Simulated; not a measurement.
# C5H8N2S at 2 levels of theory: results, times and hardware

C5H8N2S (SMILES CCNc1cnsc1) has 16 atoms, and is taken here as neutral and with spin multiplicity 1. A run at the r²SCAN-D4/def2-SVP level (156 basis functions) took 3.3 s, on 4 threads of an Arm Neoverse V1.

Neighbour distances include: N–S 1.63 Å, C–S 1.72 Å, C–N 1.30 to 1.45 Å, C–C 1.37 to 1.53 Å. Single points, computed with an electronic-structure code. Each run used 4 threads of an Arm Neoverse V1.
- r²SCAN-D4 (def2-SVP, 156 functions; no search from other starts): 3.3 s; energy −702.47075 hartree
- HF (STO-3G, 52 functions): 0.28 s; energy −692.30806 hartree

No ratio is drawn from the two times, since the runs differ in settings.

The r²SCAN-D4/def2-SVP run was launched with `dft run input.yaml --threads 4 --pin off --max-ram 7830MiB --events-out events.jsonl --progress --plain --runs-dir runs`.

Each time is the wall time of a single run on a host shared with other jobs, which makes it rough. The program was a development build of December 2026, and later builds may differ in speed. Unless noted, its times include a search for a lower state from other starts. The results hold for the settings shown, and need not be converged.
